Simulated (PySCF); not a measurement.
# Timings for SnSiH3OI3: PBE, CCSD(T) and more

SnSiH3OI3 has 9 atoms, and is taken here as neutral and with spin multiplicity 1. A run at the CCSD(T)/def2-SVP level (151 basis functions) finished in 9.9 min in PySCF, on 2 threads of an Intel Xeon 6975P-C (Granite Rapids).

Neighbour distances: Sn–I 2.65 to 2.66 Å, Sn–O 1.94 Å, Si–O 1.64 Å, Si–H 1.48 to 1.49 Å. Single points, run with PySCF 2.14.0. Settings: density fitting; core potential. Hardware for each run: 2 threads of an Intel Xeon 6975P-C (Granite Rapids).

| Method | Basis | Energy (hartree) | Correlation energy (hartree) | HOMO–LUMO gap (eV) | Dipole (D) | Wall time | Notes |
| --- | --- | --- | --- | --- | --- | --- | --- |
| PBE-D4 | def2-TZVPP (315 functions) | −1473.93299 | – | 2.75 | 0.54 | 49 s |  |
| SVWN5 | def2-TZVPP (315 functions) | −1470.94351 | – | 2.62 | 0.52 | 39 s |  |
| r²SCAN-D4 | def2-TZVPP (315 functions) | −1474.56785 | – | 3.15 | 0.54 | 83 s |  |
| B3LYP-D4 | def2-TZVPP (315 functions) | −1474.59592 | – | 4.11 | 0.59 | 40 s |  |
| PBE0-D4 | def2-TZVPP (315 functions) | −1474.04947 | – | 4.61 | 0.58 | 35 s |  |
| ωB97M-V | def2-TZVPP (315 functions) | −1474.05133 | – | 8.51 | 0.61 | 2.5 min |  |
| PBE-QIDH | def2-TZVPP (315 functions) | −1473.29330 | – | – | – | 40 s | 22 frozen orbitals |
| MP2 | def2-TZVPP (315 functions) | −1471.29680 | −2.15752 | – | – | 17 s | 22 frozen orbitals |
| CCSD(T) | def2-SVP (151 functions) | −1469.69471 | −0.80291 | – | – | 9.9 min | 22 frozen orbitals |

At the same numerical settings on the same kind of machine, r²SCAN-D4/def2-TZVPP took about 1.7 times as long as PBE-D4/def2-TZVPP, and ωB97M-V/def2-TZVPP about 3.1 times. No ratio to PBE-D4/def2-TZVPP is drawn for some of the others, because of different settings or possibly different loads on the hosts.

The CCSD(T)/def2-SVP run was launched with `python input.py`.

Each time is the wall time of a single run on a shared host, where other jobs can slow it. Results belong to these settings; their convergence is not shown here.
